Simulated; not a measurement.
# The cost of calculations on K2PtTe2

The system is a crystal of composition K2PtTe2. A relaxation of cell and atoms at the r²SCAN+rVV10 level (10 atoms, 6×6×2 k mesh) needed 1.7 min, on 4 threads of an Arm Neoverse V2. Every run below took under ten minutes.

Starting cell: 10 atoms, space group P4/nmm, edges of 4.691, 4.691 and 16.624 Å, angles of 90°, 36.58 Å³ per atom. Relaxation of cell and atoms, run with an electronic-structure code. Settings: plane waves to 500 eV with PAW; a 6×6×2 k mesh; no spin polarisation. r²SCAN+rVV10 took 1.7 min on 4 threads of an Arm Neoverse V2. Result: relaxed volume 36.66 Å³/atom, no gap.

Starting cell: 10 atoms, space group P4/nmm, edges of 5.071, 5.071 and 12.513 Å, angles of 90°, 32.17 Å³ per atom. Relaxation of cell and atoms, computed with an electronic-structure code. Settings: plane waves to 420 eV with PAW; a 4×4×2 k mesh; no spin polarisation. PBE took 5.8 min on 1 thread of an Arm Neoverse V2. Result: relaxed volume 32.99 Å³/atom, no gap.

The r²SCAN+rVV10 run was launched with `dft run input.yaml --threads 4 --pin off --max-ram 4608MiB --backend cpu --events-out ev --progress --plain --runs-dir out`.

Each time is the wall time of a single run on a shared host, where other jobs can slow it. The program was a development build of December 2026, and later builds may differ in speed. Results belong to these settings; their convergence is not shown here.
